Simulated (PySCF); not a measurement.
# How long does B3LYP take for C6H13BO2?

C6H13BO2 (SMILES COBC1(OC)CCC1) has 22 atoms, and is taken here as neutral and with spin multiplicity 1. An NMR calculation at the B3LYP/pcSseg-1 level (218 basis functions) took 35 s in PySCF, on 1 thread of an Arm Neoverse V2. Every run below took under a minute.

Neighbour distances include: C–O 1.39 to 1.41 Å, B–O 1.35 Å, C–C 1.54 to 1.55 Å, B–C 1.58 Å. NMR calculations, run with PySCF 2.14.0 (with in-house routines). Settings: pcSseg-1 (218 functions); density fitting. Each one ran with 1 thread of an Arm Neoverse V2.
- B3LYP: 35 s; mean C shielding 133.6 ppm, mean H shielding 28.51 ppm, HOMO–LUMO gap 6.25 eV
- PBE0 (also field gradients and fields on a grid): 46 s; mean C shielding 139.9 ppm, mean H shielding 28.40 ppm, HOMO–LUMO gap 6.70 eV

No cost ratio is given, since the runs differ in settings.

Each time is the wall time of a single run on a shared host, where other jobs can slow it. Results belong to these settings; their convergence is not shown here.
